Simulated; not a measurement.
# What PBE and PBE0 cost for Zn6H18S6

Zn6H18S6 has 30 atoms, and is taken here as neutral and with spin multiplicity 1. A run at the PBE0-D4/def2-TZVP level (618 basis functions) finished in 9.5 s, on one NVIDIA H100 GPU and 2 threads of an AMD EPYC 7R13 (Zen 3), building on an earlier run. Every run below took under a minute.

Neighbour distances: Zn–S 2.38 to 2.74 Å, Zn–H 1.55 to 1.57 Å, S–H 1.36 Å. No bond of normal length joins its 7 pieces, which come within 0.78 Å. Single points, computed with an electronic-structure code. Settings: def2-TZVP (618 functions); no search from other starts; density fitting; started from an earlier run. Hardware for each run: one NVIDIA H100 GPU and 2 threads of an AMD EPYC 7R13 (Zen 3).
- PBE-D4 (also forces): 9.0 s; energy −13073.96788 hartree, HOMO–LUMO gap 3.93 eV, dipole 3.73 D
- r²SCAN-D4: 10 s; energy −13076.37869 hartree, HOMO–LUMO gap 4.38 eV
- PBE0-D4: 9.5 s; energy −13074.29175 hartree, HOMO–LUMO gap 5.74 eV

No ratio to PBE-D4 is drawn for r²SCAN-D4 or PBE0-D4, since the runs differ in settings.

The PBE0-D4 run was launched with `dft run in.yaml --threads 2 --pin off --events-out ev --progress --plain --max-ram 32768MiB --backend cuda --devices 0, --max-vram 18GiB`.

Times are wall-clock times, each measured once on a shared host, where other jobs can slow it. Other jobs may have used the GPU too. The times of the program are those of a development build of December 2026. The results hold for the settings shown, and need not be converged.
